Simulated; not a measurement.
# What r²SCAN and CCSD(T) cost for CHAlS

CHAlS (SMILES [CH][Al][S-]) has 4 atoms, and is taken here with a charge of −1 and with spin multiplicity 2. A run at the CCSD(T)/def2-SVPD level (79 basis functions) took 6.9 s, on 1 thread of an Arm Neoverse V2.

Neighbour distances: Al–S 2.08 Å, Al–C 1.86 Å, C–H 1.11 Å. Single points, run with an electronic-structure code. Settings: unrestricted. Hardware for each run: 1 thread of an Arm Neoverse V2.

| Method | Basis | Energy (hartree) | Correlation energy (hartree) | Wall time | Notes |
| --- | --- | --- | --- | --- | --- |
| PBE0 | def2-TZVPD (135 functions) | −679.04227 | – | 8.1 s | also forces |
| MP2 | def2-TZVPPD (153 functions) | −678.28223 | −0.37371 | 16 s | 11 frozen orbitals |
| CCSD(T) | def2-SVPD (79 functions) | −678.01799 | −0.36534 | 6.9 s | 11 frozen orbitals |

No ratio to PBE0/def2-TZVPD is drawn for MP2/def2-TZVPPD or CCSD(T)/def2-SVPD, since the runs differ in settings. ⟨S²⟩ of the unrestricted determinant reaches 1.12, against 0.75 for a pure spin state. The T1 diagnostic reaches 0.058, so coupled cluster is less dependable here than usual.

Another geometry was used too. Neighbour distances: Al–S 2.12 Å, Al–C 1.89 Å, C–H 1.13 Å. Single point, run with an electronic-structure code. Settings: def2-SVPD (79 functions); unrestricted; no search from other starts. r²SCAN-D4 took 3.6 s on 1 thread of an Arm Neoverse V2. Result: energy −679.01412 hartree.

The CCSD(T)/def2-SVPD run was launched with `dft run input.yaml --threads 1 --pin off --max-ram 2610MiB --events-out events.jsonl --progress --plain --runs-dir runs`.

Times are wall-clock times, each measured once on a shared host, where other jobs can slow it. The times of the program are those of a development build of December 2026. Unless noted, its times include a search for a lower state from other starts. Results belong to these settings; their convergence is not shown here.
